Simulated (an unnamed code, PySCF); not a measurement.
# WHSF5: results and run times by method

WHSF5 has 8 atoms, and is taken here as neutral and with spin multiplicity 1. A run at the CCSD(T)/def2-SVP level (125 basis functions) needed 12 s in the unnamed code, on one NVIDIA H100 GPU and 2 threads of an AMD EPYC 7R13 (Zen 3), building on an earlier run.

Neighbour distances: W–S 2.39 Å, W–F 1.86 to 1.89 Å, S–H 1.36 Å. Single points, computed with the unnamed code. Settings: no search from other starts; core potential; started from an earlier run.

| Method | Basis | Energy (hartree) | Correlation energy (hartree) | HOMO–LUMO gap (eV) | Dipole (D) | Wall time | Hardware | Notes |
| --- | --- | --- | --- | --- | --- | --- | --- | --- |
| PBE-D4 | def2-TZVP (238 functions) | −965.04570 | – | 2.35 | – | 3.1 s | 2 threads, AMD EPYC 7R13 (Zen 3) |  |
| B97M-V | def2-TZVP (238 functions) | −965.34046 | – | 2.68 | – | 13 s | 2 threads, AMD EPYC 7R13 (Zen 3) |  |
| r²SCAN-D4 | def2-TZVP (238 functions) | −965.44256 | – | 2.62 | – | 7.0 s | 2 threads, AMD EPYC 7R13 (Zen 3) |  |
| PBE0-D4 | def2-TZVP (238 functions) | −964.98004 | – | 4.21 | 2.03 | 8.0 s | 2 threads, AMD EPYC 7R13 (Zen 3) | also forces |
| r²SCANh-D4 | def2-TZVP (238 functions) | −965.37266 | – | 3.33 | – | 9.5 s | 2 threads, AMD EPYC 7R13 (Zen 3) |  |
| ωB97X-V | def2-TZVP (238 functions) | −965.32711 | – | 8.55 | – | 15 s | 2 threads, AMD EPYC 7R13 (Zen 3) |  |
| MP2 | def2-TZVP (238 functions) | −964.00255 | −1.88330 | – | – | 7.0 s | 2 threads, AMD EPYC 7R13 (Zen 3) | 10 frozen orbitals |
| RPA@PBE | def2-TZVP (238 functions) | −964.73808 | −2.77148 | – | – | 10 s | 2 threads, AMD EPYC 7R13 (Zen 3) | 10 frozen orbitals |
| CCSD(T) | def2-SVP (125 functions) | −962.79915 | −1.48594 | – | – | 12 s | 1 × NVIDIA H100 + 2 threads, AMD EPYC 7R13 (Zen 3) | 10 frozen orbitals |

No ratio to PBE-D4/def2-TZVP is drawn for the higher levels, because of different hardware or settings or a start from an earlier run.

Another geometry was used too. Neighbour distances: W–S 2.36 Å, W–F 1.83 to 1.86 Å, S–H 1.34 Å. Single points, computed with PySCF 2.14.0. Settings: density fitting; core potential. Hardware for each run: 2 threads of an Intel Xeon Platinum 8488C (Sapphire Rapids).

| Method | Basis | Energy (hartree) | Correlation energy (hartree) | HOMO–LUMO gap (eV) | Dipole (D) | Notes |
| --- | --- | --- | --- | --- | --- | --- |
| PBE-D4 | def2-TZVPP (267 functions) | −965.05393 | – | 2.43 | 1.60 |  |
| r²SCAN-D4 | def2-TZVPP (267 functions) | −965.45508 | – | 2.73 | 1.70 |  |
| ωB97M-V | def2-TZVPP (267 functions) | −965.37953 | – | 8.61 | 1.74 |  |
| B2PLYP | def2-TZVPP (267 functions) | −965.11553 | – | – | – | 10 frozen orbitals |
| MP2 | def2-TZVPP (267 functions) | −964.08573 | −1.94144 | – | – | 10 frozen orbitals |
| CCSD(T) | def2-SVP (125 functions) | −962.79910 | −1.48044 | – | – | 10 frozen orbitals |

The CCSD(T)/def2-SVP (unnamed code) run was launched with `dft run in.yaml --threads 2 --pin off --events-out ev --progress --plain --max-ram 32768MiB --backend cuda --devices 0, --max-vram 18GiB`.

Times are wall-clock times, each measured once on a host shared with other jobs, which makes it rough. Other jobs may have used the GPU too. The unnamed code was a development build of December 2026, and later builds may differ in speed. Results belong to these settings; their convergence is not shown here.
